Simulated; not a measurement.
# How long does PBE0 take for SnH5O3F?

SnH5O3F has 10 atoms, and is taken here as neutral and with spin multiplicity 1. A geometry optimisation at the PBE0/def2-SVP level (107 basis functions) finished in 35 s, on 2 threads of an Arm Neoverse V1. Every run below took under a minute.

Neighbour distances at the start: Sn–F 1.91 Å, Sn–O 1.96 to 1.98 Å, Sn–H 1.70 Å, O–H 0.96 to 0.98 Å. No bond of normal length joins SnH3O2F and H2O, which come within 1.92 Å. Geometry optimisation, computed with an electronic-structure code. Settings: def2-SVP (107 functions); core potential. PBE0 took 35 s on 2 threads of an Arm Neoverse V1. Result: energy −542.28073 hartree, dipole 1.51 D.

Neighbour distances at the start: Sn–F 1.92 Å, Sn–O 2.00 to 2.01 Å, Sn–H 1.72 Å, O–H 0.98 to 0.99 Å. No bond of normal length joins SnH3O2F and H2O, which come within 1.93 Å. Geometry optimisation, run with an electronic-structure code. Settings: def2-SVP (107 functions); core potential. BLYP-D4 took 14 s on 2 threads of an AMD EPYC 9B45 (Zen 5). Result: energy −542.52012 hartree, dipole 1.49 D.

The PBE0 run was launched with `dft run input.yaml --threads 2 --pin off --max-ram 3072MiB --backend cpu --events-out ev --progress --plain --runs-dir out`.

Each time is the wall time of a single run on a shared host, where other jobs can slow it. The times of the program are those of a development build of December 2026. Unless noted, its times include a search for a lower state from other starts. Results belong to these settings; their convergence is not shown here.
